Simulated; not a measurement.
# Si20H4 at 3 levels of theory: results, times and hardware

The system is a slab of composition Si20H4. A run at the HSE06 level (24 atoms, 4×6×1 k mesh) took 4.3 min, on 4 threads of an Intel Xeon 6975P-C (Granite Rapids).

Cell: 24 atoms, edges of 7.735, 3.868 and 29.078 Å, angles of 90°. Single points, run with an electronic-structure code. Settings: plane waves to 420 eV with PAW (an earlier set); no spin polarisation. Each run used 4 threads of an Intel Xeon 6975P-C (Granite Rapids).

| Method | k mesh | Gap (eV) | Largest force (eV/Å) | Wall time | Notes |
| --- | --- | --- | --- | --- | --- |
| PBE | 6×12×1 | 1.04 | 0.010 | 26 s | also forces |
| HSE06 | 4×6×1 | 1.64 | – | 4.3 min | also fields on a grid |

No cost ratio is given, since the runs differ in settings.

Another structure of this composition, at the start: 24 atoms, edges of 7.687, 3.843 and 29.001 Å, angles of 90°. Relaxation of the atoms, run with an electronic-structure code. Further output: fields on a grid. Settings: plane waves to 500 eV with PAW (an earlier set); a 4×8×1 k mesh; no spin polarisation. r²SCAN+rVV10 took 2.3 min on 4 threads of an Intel Xeon 6975P-C (Granite Rapids). Result: gap 1.21 eV.

The HSE06 run was launched with `dft run input.yaml --threads 4 --pin off --max-ram 10240MiB --backend cpu --events-out ev --progress --plain --runs-dir out`.

Each time is the wall time of a single run on a host shared with other jobs, which makes it rough. The program was a development build of December 2026, and later builds may differ in speed. Gaps lie between the cell's highest filled and lowest empty level on the k mesh. The results hold for the settings shown, and need not be converged.
